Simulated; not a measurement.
Timings for Fe3NiS4: PBE and r²SCAN

The system is a crystal of composition Fe3NiS4. A run at the r²SCAN level (8 atoms, 6×6×6 k mesh) needed 85 s, on 1 thread of an Intel Xeon 6975P-C (Granite Rapids). Every run below took under five minutes.

Starting cell: 8 atoms, space group P-43m, edges of 5.250 Å, angles of 90°, 18.09 Å³ per atom. Relaxation of cell and atoms, run with an electronic-structure code. Further output: populations. Settings: plane waves to 420 eV with PAW; a 2×2×2 k mesh; spin-polarised. PBE took 50 s on 1 thread of an Intel Xeon 6975P-C (Granite Rapids). Result: relaxed volume 15.25 Å³/atom, no gap, net moment 0.70 μB.

Another cell: 8 atoms, space group P-43m, edges of 5.000 Å, angles of 90°, 15.63 Å³ per atom. Single point with forces, stress and populations, computed with an electronic-structure code. Settings: plane waves to 500 eV with PAW; a 6×6×6 k mesh; spin-polarised. r²SCAN took 85 s on 1 thread of an Intel Xeon 6975P-C (Granite Rapids). Result: no gap, pressure 12.2 GPa, net moment 9.28 μB.

The r²SCAN run was launched with:
    dft run input.yaml --threads 1 --pin off --max-ram 2560MiB --backend cpu --events-out ev --progress --plain --runs-dir out

Times are wall-clock times, each measured once on a shared host, where other jobs can slow it. The program was a development build of December 2026, and later builds may differ in speed. With spin, its times can include a search for a lower state. The 2×2×2 mesh is coarse, and a denser one would cost more. Some runs may not have reached the lowest state. Results belong to these settings; their convergence is not shown here.
